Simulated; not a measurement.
# Timings for CH3AlF: PBE, CCSD(T) and more

CH3AlF has 6 atoms, and is taken here with a charge of −1 and with spin multiplicity 1. A run at the CCSD(T)/def2-TZVPPD level (176 basis functions) needed 20 s, on 2 threads of an Arm Neoverse V2.

Neighbour distances: Al–C 2.06 Å, C–F 1.43 Å, Al–H 1.68 Å, C–H 1.10 Å. Single points, run with an electronic-structure code. Settings: def2-TZVPPD (176 functions). Hardware for each run: 2 threads of an Arm Neoverse V2.

| Method | Energy (hartree) | Correlation energy (hartree) | HOMO–LUMO gap (eV) | Wall time | Notes |
| --- | --- | --- | --- | --- | --- |
| PBE-D4 | −381.93742 | – | – | 1.2 s |  |
| r²SCAN-D4 | −382.12206 | – | – | 2.6 s |  |
| B3LYP-D4 | −382.25682 | – | – | 1.6 s |  |
| PBE0-D4 | −381.96074 | – | 3.09 | 1.6 s |  |
| ωB97M-V | −382.15247 | – | – | 6.0 s |  |
| CCSD(T) | −381.54656 | −0.56420 | – | 20 s | 7 frozen orbitals |

At the same numerical settings on the same kind of machine, r²SCAN-D4 took about 2.2 times as long as PBE-D4, ωB97M-V about 5.0 times and CCSD(T) about 17 times. The highest filled level lies above zero in at least one run, where the extra charge is then held only by the finite basis.

The CCSD(T) run was launched with `dft run in.yaml --threads 2 --pin off --events-out ev --progress --plain --max-ram 4352MiB`.

Each time is the wall time of a single run on a host shared with other jobs, which makes it rough. The times of the program are those of a development build of December 2026. Unless noted, its times include a search for a lower state from other starts. The results hold for the settings shown, and need not be converged.
